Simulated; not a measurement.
# What HF and r²SCAN cost for CH6Al2

CH6Al2 has 9 atoms, and is taken here as neutral and with spin multiplicity 1. A run at the r²SCAN-D4/def2-SVP level (80 basis functions) finished in 3.6 s, on 1 thread of an AMD EPYC (Zen 3). Every run below took under ten seconds.

Neighbour distances: Al–Al 2.55 Å, Al–H 1.66 to 1.75 Å, C–H 1.08 to 1.09 Å. No bond of normal length joins CH4 and Al2H2, which come within 2.41 Å. Single points, computed with an electronic-structure code. Each run used 1 thread of an AMD EPYC (Zen 3).

| Method | Basis | Energy (hartree) | Wall time | Notes |
| --- | --- | --- | --- | --- |
| r²SCAN-D4 | def2-SVP (80 functions) | −526.20092 | 3.6 s | no search from other starts |
| HF | STO-3G (29 functions) | −518.72377 | 0.37 s |  |

No ratio is drawn from the two times, since the runs differ in settings.

The r²SCAN-D4/def2-SVP run was launched with `dft run input.yaml --threads 1 --pin off --max-ram 2610MiB --events-out events.jsonl --progress --plain --runs-dir runs`.

Times are wall-clock times, each measured once on a host shared with other jobs, which makes it rough. The program was a development build of December 2026, and later builds may differ in speed. Unless noted, its times include a search for a lower state from other starts. The results hold for the settings shown, and need not be converged.
